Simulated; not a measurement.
# Timings for Mo17S35: PBE, HSE06 and more

The system is a supercell of composition Mo17S35 with a charge of −1 per cell. A run at the HSE06 level (52 atoms, 1×1×1 shifted k mesh) took 7.7 min, on 8 threads of an Intel Xeon Platinum 8488C (Sapphire Rapids), building on an earlier run.

Cell: 52 atoms, edges of 9.367, 9.367 and 12.083 Å, angles of 90°, 90° and 120°, 17.66 Å³ per atom. Single points with forces, run with an electronic-structure code. Settings: a 1×1×1 shifted k mesh; spin-polarised; total moment held. Hardware for each run: 8 threads of an Intel Xeon Platinum 8488C (Sapphire Rapids).

| Method | Basis | Gap (eV) | Largest force (eV/Å) | Net moment (μB) | Wall time | Notes |
| --- | --- | --- | --- | --- | --- | --- |
| PBE | PAW (an earlier set), 550 eV | 0.24 | 0.010 | 1.00 | 34 s |  |
| r²SCAN | PAW (an earlier set), 500 eV | 0.40 | 0.281 | 1.00 | 56 s |  |
| HSE06 | PAW (an earlier set), 420 eV | – | 0.593 | – | 7.7 min | started from an earlier run; also populations, field gradients and analysis of states |

No ratio to PBE is drawn for r²SCAN or HSE06, since the runs differ in settings. At one k point in this cell, the results of HSE06 may be off.

The HSE06 run was launched with `dft run input.yaml --threads 8 --pin off --max-ram 18841MiB --backend cpu --events-out ev --progress --plain --runs-dir out`.

Each time is the wall time of a single run on a host shared with other jobs, which makes it rough. The times of the program are those of a development build of December 2026. With spin, its times can include a search for a lower state. Gaps lie between the cell's highest filled and lowest empty level on the k mesh. The 1×1×1 mesh is coarse, and a denser one would cost more. The results hold for the settings shown, and need not be converged.
